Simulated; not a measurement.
# SiNH4SI: results and run times by method

SiNH4SI (SMILES N[SiH](S)I) has 8 atoms, and is taken here as neutral and with spin multiplicity 3, which need not be its ground state. A run at the B2GP-PLYP/def2-TZVPP level (221 basis functions) needed 59 s, on 4 threads of an Arm Neoverse V1. Every run below took under five minutes.

Neighbour distances include: Si–I 2.47 Å, Si–S 2.12 Å, Si–N 1.70 Å, S–H 1.34 Å. Single points, computed with an electronic-structure code. Settings: core potential. Hardware for each run: 4 threads of an Arm Neoverse V1.

| Method | Basis | Energy (hartree) | Dipole (D) | Wall time | Notes |
| --- | --- | --- | --- | --- | --- |
| wPBEh | def2-SVPD (138 functions) | −1041.93847 | – | 29 s | unrestricted |
| B97M-V | def2-mTZVPP (134 functions) | −1042.22387 | 1.54 | 79 s | restricted open-shell; also forces |
| B2GP-PLYP | def2-TZVPP (221 functions) | −1041.90431 | – | 59 s | 15 frozen orbitals; unrestricted; also forces |

No ratio to wPBEh/def2-SVPD is drawn for B97M-V/def2-mTZVPP or B2GP-PLYP/def2-TZVPP, since the runs differ in settings.

The B2GP-PLYP/def2-TZVPP run was launched with `dft run in.yaml --threads 4 --pin off --events-out ev --progress --plain --max-ram 10444MiB`.

Times are wall-clock times, each measured once on a host shared with other jobs, which makes it rough. The program was a development build of December 2026, and later builds may differ in speed. Unless noted, its times include a search for a lower state from other starts. The results hold for the settings shown, and need not be converged.
